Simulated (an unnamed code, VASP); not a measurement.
# What r²SCAN cost for CaCd2As2

The system is a crystal of composition CaCd2As2. A relaxation of cell and atoms at the r²SCAN+rVV10 level (10 atoms, 4×4×4 k mesh) took 2.5 min in the unnamed code, on 4 threads of an Arm Neoverse V1.

Starting cell: 10 atoms, space group C2/m, edges of 6.806, 6.806 and 6.946 Å, angles of 105.7°, 105.7° and 117°, 24.54 Å³ per atom. Relaxation of cell and atoms, computed with the unnamed code. Settings: plane waves to 500 eV with PAW; a 4×4×4 k mesh; no spin polarisation. r²SCAN+rVV10 took 2.5 min on 4 threads of an Arm Neoverse V1. Result: relaxed volume 24.96 Å³/atom, no gap.

The cell is the same as at the start above. Single point with forces and stress, computed with VASP 6.6.1. Settings: plane waves to 500 eV with PAW (As, Ca_sv, Cd); a 4×4×4 k mesh; no spin polarisation; PBEsol. Result: no gap, pressure 0.3 GPa, largest force 0.029 eV/Å.

The r²SCAN+rVV10 run was launched with `dft run input.yaml --threads 4 --pin off --max-ram 4608MiB --backend cpu --events-out ev --progress --plain --runs-dir out`.

Times are wall-clock times, each measured once on a host shared with other jobs, which makes it rough. The unnamed code was a development build of December 2026, and later builds may differ in speed. The results hold for the settings shown, and need not be converged.
